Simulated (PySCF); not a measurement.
# What PBE and ωB97X cost for BiF

BiF has 2 atoms, and is taken here with a charge of +2 and with spin multiplicity 1. A run at the ωB97X level (40 basis functions) took 0.80 s in PySCF, on 2 threads of an AMD EPYC 7R43 (Zen 3), building on an earlier run. Every run below took under ten seconds.

Neighbour distances: Bi–F 1.94 Å. Single points with forces, computed with PySCF 2.14.0. Settings: Bi def2-SVP with ECP60, F def2-SVP (40 functions); density fitting; started from an earlier run. Each run used 2 threads of an AMD EPYC 7R43 (Zen 3).
- BP86: 0.80 s; energy −313.66062 hartree, HOMO–LUMO gap 4.44 eV
- PBE: 0.80 s; energy −313.45136 hartree, HOMO–LUMO gap 4.43 eV
- TPSS: 1.0 s; energy −313.45891 hartree, HOMO–LUMO gap 4.60 eV
- ωB97X: 0.80 s; energy −313.52300 hartree, HOMO–LUMO gap 11.44 eV

No ratio to PBE is drawn for TPSS or ωB97X, because of a start from an earlier run.

The ωB97X run was launched with `OMP_NUM_THREADS=2 python run.py`.

Each time is the wall time of a single run on a shared host, where other jobs can slow it. The results hold for the settings shown, and need not be converged.
